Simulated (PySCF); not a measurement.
C6H6Gd: results and run times by method

C6H6Gd has 13 atoms, and is taken here with a charge of +2 and with spin multiplicity 1. A run at the r²SCAN level (145 basis functions) needed 22 s in PySCF, on 4 threads of an Intel Xeon at 2.7 GHz, building on an earlier run.

Neighbour distances: Gd–C 2.96 Å, C–C 1.41 Å, C–H 1.10 Å. Single points with forces, run with PySCF 2.14.0. Settings: Gd lcecp-0-SVP with ECP54, C def2-SVP, H def2-SVP (145 functions); density fitting; 8 f electrons in the core, outside the multiplicity; started from an earlier run. Each one ran with 4 threads of an Intel Xeon at 2.7 GHz.

Method  Energy (hartree)  HOMO–LUMO gap (eV)  Wall time
revPBE  −261.40535        4.61                14 s
r²SCAN  −261.30545        5.06                22 s

No ratio is drawn from the two times, because of a start from an earlier run.

The r²SCAN run was launched with:
    OMP_NUM_THREADS=4 python run.py

Each time is the wall time of a single run on a host shared with other jobs, which makes it rough. Results belong to these settings; their convergence is not shown here.
